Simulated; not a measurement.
# Timings for AgPb3: PBE, r²SCAN and more

The system is a crystal of composition AgPb3. A run at the r²SCAN level (4 atoms, 10×10×10 k mesh) needed 71 s, on 1 thread of an Arm Neoverse V2. Every run below took under five minutes.

Cell: 4 atoms, space group Pm-3m, edges of 4.843 Å, angles of 90°, 28.40 Å³ per atom. Single points with forces and stress, run with an electronic-structure code. Settings: no spin polarisation.
- PBE (plane waves to 420 eV with PAW; 4×4×4 mesh): 2.5 s on 1 thread of an Arm Neoverse V2; no gap, pressure 0.2 GPa
- PBEsol (plane waves to 420 eV with PAW; 10×10×10 mesh; also bands on a path, DOS, Bader charges, populations and fields on a grid): 55 s on 1 thread of an Arm Neoverse V1; no gap, pressure −3.1 GPa
- r²SCAN (plane waves to 500 eV with PAW; 10×10×10 mesh; also bands on a path, DOS, Bader charges and populations): 71 s on 1 thread of an Arm Neoverse V2; no gap, pressure −1.3 GPa

No ratio to PBE is drawn for r²SCAN, since the runs differ in settings.

The r²SCAN run was launched with `dft run input.yaml --threads 1 --pin off --max-ram 3072MiB --backend cpu --events-out ev --progress --plain --runs-dir out`.

Times are wall-clock times, each measured once on a host shared with other jobs, which makes it rough. The program was a development build of December 2026, and later builds may differ in speed. Results belong to these settings; their convergence is not shown here.
